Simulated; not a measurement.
# What LDA and CCSD(T) cost for C3HGeN3

C3HGeN3 (SMILES N#[C][GeH]([C]#N)[C]#N) has 8 atoms, and is taken here as neutral and with spin multiplicity 1. A run at the CCSD(T)/def2-TZVPP level (248 basis functions) finished in 4.4 min, on 4 threads of an Arm Neoverse V2. Every run below took under five minutes.

Neighbour distances: Ge–C 1.90 Å, C–N 1.15 Å, Ge–H 1.52 Å. Single points, computed with an electronic-structure code. Each run used 4 threads of an Arm Neoverse V2.

| Method | Basis | Energy (hartree) | Correlation energy (hartree) | HOMO–LUMO gap (eV) | Dipole (D) | Wall time | Notes |
| --- | --- | --- | --- | --- | --- | --- | --- |
| LDA | def2-TZVPP (248 functions) | −2350.69264 | – | 6.25 | – | 1.1 s |  |
| BLYP-D4 | def2-TZVPP (248 functions) | −2356.25057 | – | 6.37 | – | 2.1 s |  |
| B97M-V | def2-TZVPP (248 functions) | −2355.81906 | – | 6.97 | – | 7.5 s |  |
| r²SCAN-D4 | def2-TZVPP (248 functions) | −2356.06257 | – | 6.88 | 3.33 | 4.9 s | also forces |
| HSE06-D4 | def2-TZVPP (248 functions) | −2355.62393 | – | 7.99 | – | 3.6 s |  |
| PBE0-D4 | def2-TZVPP (248 functions) | −2355.63753 | – | 8.78 | – | 3.2 s |  |
| r²SCAN0-D4 | def2-TZVPP (248 functions) | −2355.99427 | – | 9.07 | – | 4.9 s |  |
| PBE-QIDH | def2-TZVPP (248 functions) | −2355.26480 | – | – | – | 6.5 s | 15 frozen orbitals |
| MP2 | def2-QZVPP (461 functions) | −2354.60549 | −1.56623 | – | – | 25 s | 15 frozen orbitals |
| RPA@PBE | def2-TZVPP (248 functions) | −2354.78335 | −1.87959 | – | – | 6.0 s | 15 frozen orbitals |
| CCSD(T) | def2-TZVPP (248 functions) | −2354.29150 | −1.30386 | – | – | 4.4 min | 15 frozen orbitals |

On like hardware and at like settings, PBE-QIDH/def2-TZVPP took about 5.7 times as long as LDA/def2-TZVPP, RPA@PBE/def2-TZVPP about 5.2 times and CCSD(T)/def2-TZVPP about 230 times. No ratio to LDA/def2-TZVPP is drawn for r²SCAN-D4/def2-TZVPP or MP2/def2-QZVPP, since the runs differ in settings.

The CCSD(T)/def2-TZVPP run was launched with `dft run in.yaml --threads 4 --pin off --events-out ev --progress --plain --max-ram 10444MiB`.

Times are wall-clock times, each measured once on a host shared with other jobs, which makes it rough. The times of the program are those of a development build of December 2026. Unless noted, its times include a search for a lower state from other starts. Results belong to these settings; their convergence is not shown here.
